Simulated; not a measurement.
# Timings for ScF3: PBE and r²SCAN

The system is a crystal of composition ScF3. A relaxation of cell and atoms at the r²SCAN level (8 atoms, 6×6×6 k mesh) needed 23 s, on 1 thread of an Arm Neoverse V1.

Starting cell: 8 atoms, space group Pm-3n, edges of 4.201 Å, angles of 90°, 9.27 Å³ per atom. Relaxation of cell and atoms, computed with an electronic-structure code. Settings: plane waves to 500 eV with PAW; a 6×6×6 k mesh; no spin polarisation. r²SCAN took 23 s on 1 thread of an Arm Neoverse V1. Result: relaxed volume 9.26 Å³/atom, gap 3.34 eV.

Starting cell: 8 atoms, space group Pm-3n, edges of 4.658 Å, angles of 90°, 12.63 Å³ per atom. Relaxation of cell and atoms, computed with an electronic-structure code. Settings: plane waves to 420 eV with PAW; a 3×3×3 k mesh; no spin polarisation. PBE took 9.1 s on 1 thread of an Arm Neoverse V1. Result: relaxed volume 9.63 Å³/atom, gap 3.10 eV.

The r²SCAN run was launched with `dft run input.yaml --threads 1 --pin off --max-ram 2560MiB --backend cpu --events-out ev --progress --plain --runs-dir out`.

Times are wall-clock times, each measured once on a host shared with other jobs, which makes it rough. The program was a development build of December 2026, and later builds may differ in speed. Gaps are read on the k mesh, which can miss the band edges. The results hold for the settings shown, and need not be converged.
